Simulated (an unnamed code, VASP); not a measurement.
# How long does r²SCAN take for TiSi3?

The system is a crystal of composition TiSi3. A relaxation of cell and atoms at the r²SCAN level (8 atoms, 8×8×8 k mesh) took 3.3 min in the unnamed code, on 1 thread of an AMD EPYC 7R43 (Zen 3).

Starting cell: 8 atoms, space group Cmmm, edges of 5.497 Å, angles of 60°, 14.68 Å³ per atom. Relaxation of cell and atoms, computed with the unnamed code. Settings: plane waves to 500 eV with PAW; an 8×8×8 k mesh; no spin polarisation. r²SCAN took 3.3 min on 1 thread of an AMD EPYC 7R43 (Zen 3). Result: relaxed volume 14.08 Å³/atom, no gap.

Starting cell: 4 atoms, space group Pm-3m, edges of 3.795 Å, angles of 90°, 13.67 Å³ per atom. Relaxation of cell and atoms, computed with VASP 6.6.1. Settings: plane waves to 600 eV with PAW (Si, Ti_sv); a 12×12×12 k mesh; no spin polarisation; PBEsol. Result: relaxed volume 13.75 Å³/atom, no gap.

The r²SCAN run was launched with `dft run input.yaml --threads 1 --pin off --max-ram 2560MiB --backend cpu --events-out ev --progress --plain --runs-dir out`.

Each time is the wall time of a single run on a shared host, where other jobs can slow it. The times of the unnamed code are those of a development build of December 2026. Results belong to these settings; their convergence is not shown here.
